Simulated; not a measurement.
# Timings for Ga3P2: PBE, CCSD(T) and more

Ga3P2 has 5 atoms, and is taken here as neutral and with spin multiplicity 2. A run at the CCSD(T)/def2-SVP level (132 basis functions) took 60 s, on 4 threads of an Arm Neoverse V2, building on an earlier run. Every run below took under five minutes.

Neighbour distances: Ga–Ga 2.85 Å, Ga–P 2.39 to 2.59 Å, P–P 2.16 Å. Single points, run with an electronic-structure code. Settings: unrestricted; no search from other starts; started from an earlier run. Each one ran with 4 threads of an Arm Neoverse V2.
- PBE-D4 (def2-TZVP, 218 functions; also forces): 5.5 s; energy −6456.19645 hartree, dipole 1.18 D
- r²SCAN-D4 (def2-TZVP, 218 functions): 17 s; energy −6457.26782 hartree
- HF (def2-TZVP, 218 functions): 13 s; energy −6451.27774 hartree
- PBE0-D4 (def2-TZVP, 218 functions): 14 s; energy −6456.34690 hartree
- r²SCANh-D4 (def2-TZVP, 218 functions): 25 s; energy −6457.22858 hartree
- CCSD(T) (def2-SVP, 132 functions; 37 frozen orbitals): 60 s; energy −6451.15000 hartree, correlation energy −0.85670 hartree

No ratio to PBE-D4/def2-TZVP is drawn for the higher levels, since the runs differ in settings.

The CCSD(T)/def2-SVP run was launched with `dft run in.yaml --threads 4 --pin off --events-out ev --progress --plain --max-ram 4787MiB`.

Each time is the wall time of a single run on a host shared with other jobs, which makes it rough. The times of the program are those of a development build of December 2026. Results belong to these settings; their convergence is not shown here.
